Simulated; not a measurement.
# What HF and r²SCAN cost for C3H7LiO

C3H7LiO has 12 atoms, and is taken here as neutral and with spin multiplicity 1. A run at the r²SCAN-D4/def2-SVP level (100 basis functions) needed 1.1 s, on 2 threads of an Intel Xeon Platinum 8488C (Sapphire Rapids). Every run below took under ten seconds.

Neighbour distances include: C–O 1.37 Å, C–C 1.32 to 1.49 Å, Li–O 1.87 Å, Li–C 2.47 Å. Single points, run with an electronic-structure code. Each run used 2 threads of an Intel Xeon Platinum 8488C (Sapphire Rapids).

| Method | Basis | Energy (hartree) | Wall time | Notes |
| --- | --- | --- | --- | --- |
| r²SCAN-D4 | def2-SVP (100 functions) | −200.94689 | 1.1 s | no search from other starts |
| HF | STO-3G (32 functions) | −197.43451 | 0.14 s |  |

No cost ratio is given, since the runs differ in settings.

The r²SCAN-D4/def2-SVP run was launched with `dft run input.yaml --threads 2 --pin off --max-ram 4350MiB --events-out events.jsonl --progress --plain --runs-dir runs`.

Times are wall-clock times, each measured once on a host shared with other jobs, which makes it rough. The times of the program are those of a development build of December 2026. Unless noted, its times include a search for a lower state from other starts. The results hold for the settings shown, and need not be converged.
